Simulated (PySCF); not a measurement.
# C7H14GeO at 2 levels of theory: results, times and hardware

C7H14GeO (SMILES C#[C][GeH2][O]CC(C)CC) has 23 atoms, and is taken here as neutral and with spin multiplicity 1. An NMR calculation at the PBE0/pcSseg-1 level (247 basis functions) took 74 s in PySCF, on 1 thread of an Arm Neoverse V1.

Neighbour distances include: Ge–O 1.78 Å, Ge–C 1.91 Å, C–O 1.41 Å, C–C 1.22 to 1.53 Å. NMR calculations, run with PySCF 2.14.0 (with in-house routines). Settings: pcSseg-1 (247 functions); density fitting. Each run used 1 thread of an Arm Neoverse V1.
- KT2: 81 s; mean C shielding 134.0 ppm, mean H shielding 28.92 ppm, HOMO–LUMO gap 4.99 eV
- PBE0 (also field gradients and fields on a grid): 74 s; mean C shielding 133.3 ppm, mean H shielding 29.13 ppm, HOMO–LUMO gap 7.40 eV

No cost ratio is given, since the runs differ in settings.

Times are wall-clock times, each measured once on a host shared with other jobs, which makes it rough. The results hold for the settings shown, and need not be converged.
